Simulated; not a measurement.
# The cost of calculations on GeN2H

GeN2H has 4 atoms, and is taken here with a charge of +1 and with spin multiplicity 3, which need not be its ground state. A run at the CCSDT(Q)/cc-pVDZ level (60 basis functions) finished in 3.2 min, on 1 thread of an Arm Neoverse N1.

Neighbour distances: Ge–N 1.96 Å, N–N 1.24 Å, N–H 1.03 Å. Single points, computed with an electronic-structure code. Settings: cc-pVDZ (60 functions); unrestricted. Each run used 1 thread of an Arm Neoverse N1.

| Method | Energy (hartree) | Correlation energy (hartree) | Wall time | Notes |
| --- | --- | --- | --- | --- |
| BLYP | −2186.74339 | – | 9.0 s |  |
| PBE | −2186.26080 | – | 9.0 s |  |
| r²SCAN | −2186.62027 | – | 21 s |  |
| HF | −2184.49145 | – | 9.0 s |  |
| B3LYP | −2186.73691 | – | 6.0 s |  |
| PBE0 | −2186.30406 | – | 6.5 s |  |
| ωB97M-V | −2186.54294 | – | 29 s |  |
| PBE-QIDH | −2185.86115 | – | 15 s | 16 frozen orbitals |
| RPA@PBE | −2185.01371 | −0.57736 | 15 s | 16 frozen orbitals |
| CCSD(T) | −2184.86570 | −0.37426 | 51 s | 16 frozen orbitals |
| CCSDT(Q) | −2184.86903 | −0.37758 | 3.2 min | 16 frozen orbitals |

No ratio to PBE is drawn for the higher levels, because of searches for a lower state. ⟨S²⟩ of the unrestricted determinant reaches 2.30, against 2.00 for a pure spin state. CCSDT(Q) lies 3.33 millihartree below CCSD(T). The T1 diagnostic reaches 0.050, so coupled cluster is less dependable here than usual.

The CCSDT(Q) run was launched with `dft run in.yaml --threads 1 --pin off --events-out ev --progress --plain --max-ram 2393MiB`.

Each time is the wall time of a single run on a host shared with other jobs, which makes it rough. The program was a development build of December 2026, and later builds may differ in speed. Unless noted, its times include a search for a lower state from other starts. Results belong to these settings; their convergence is not shown here.
